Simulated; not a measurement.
# Timings for C3H4Cl2: r²SCAN, CCSD(T) and more

C3H4Cl2 (SMILES ClC1CC1Cl) has 9 atoms, and is taken here as neutral and with spin multiplicity 1. A run at the CCSD(T)/def2-SVP level (98 basis functions) needed 11 s, on 2 threads of an Intel Xeon at 2.5 GHz (Skylake/Cascade Lake). Every run below took under a minute.

Neighbour distances: C–Cl 1.77 Å, C–C 1.50 to 1.51 Å, C–H 1.09 Å. Single points, run with an electronic-structure code. Hardware for each run: 2 threads of an Intel Xeon at 2.5 GHz (Skylake/Cascade Lake).
- PBE0 (def2-TZVPD, 239 functions; also forces): 18 s; energy −1036.72066 hartree, HOMO–LUMO gap 7.69 eV, dipole 1.31 D
- MP2 (def2-TZVPP, 233 functions; 13 frozen orbitals): 13 s; energy −1035.83377 hartree, correlation energy −0.87650 hartree
- CCSD(T) (def2-SVP, 98 functions; 13 frozen orbitals): 11 s; energy −1035.26212 hartree, correlation energy −0.75078 hartree

No ratio to PBE0/def2-TZVPD is drawn for MP2/def2-TZVPP or CCSD(T)/def2-SVP, since the runs differ in settings.

Another geometry was used too. Neighbour distances: C–Cl 1.75 Å, C–C 1.49 to 1.50 Å, C–H 1.08 Å. Single point, computed with an electronic-structure code. Settings: def2-SVP (98 functions); no search from other starts. r²SCAN-D4 took 2.5 s on 2 threads of an Intel Xeon at 2.5 GHz (Skylake/Cascade Lake). Result: energy −1036.58543 hartree, HOMO–LUMO gap 6.35 eV.

The CCSD(T)/def2-SVP run was launched with `dft run input.yaml --threads 2 --pin off --max-ram 5220MiB --events-out events.jsonl --progress --plain --runs-dir runs`.

Each time is the wall time of a single run on a host shared with other jobs, which makes it rough. The program was a development build of December 2026, and later builds may differ in speed. Unless noted, its times include a search for a lower state from other starts. The results hold for the settings shown, and need not be converged.
